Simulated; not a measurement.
# How long does r²SCAN take for C2H5MgO?

C2H5MgO (SMILES C[CH][O][MgH]) has 9 atoms, and is taken here as neutral and with spin multiplicity 2. A run at the r²SCAN-D4/def2-SVP level (85 basis functions) took 2.2 s, on 2 threads of an Arm Neoverse V2.

Neighbour distances include: Mg–O 1.76 Å, C–O 1.29 Å, C–C 1.49 Å, Mg–H 1.60 Å. Single points, run with an electronic-structure code. Settings: unrestricted. Each one ran with 2 threads of an Arm Neoverse V2.
- r²SCAN-D4 (def2-SVP, 85 functions; no search from other starts): 2.2 s; energy −354.17636 hartree
- HF (STO-3G, 29 functions): 0.10 s; energy −348.63109 hartree

No ratio is drawn from the two times, since the runs differ in settings.

The r²SCAN-D4/def2-SVP run was launched with `dft run input.yaml --threads 2 --pin off --max-ram 4350MiB --events-out events.jsonl --progress --plain --runs-dir runs`.

Each time is the wall time of a single run on a shared host, where other jobs can slow it. The program was a development build of December 2026, and later builds may differ in speed. Unless noted, its times include a search for a lower state from other starts. The results hold for the settings shown, and need not be converged.
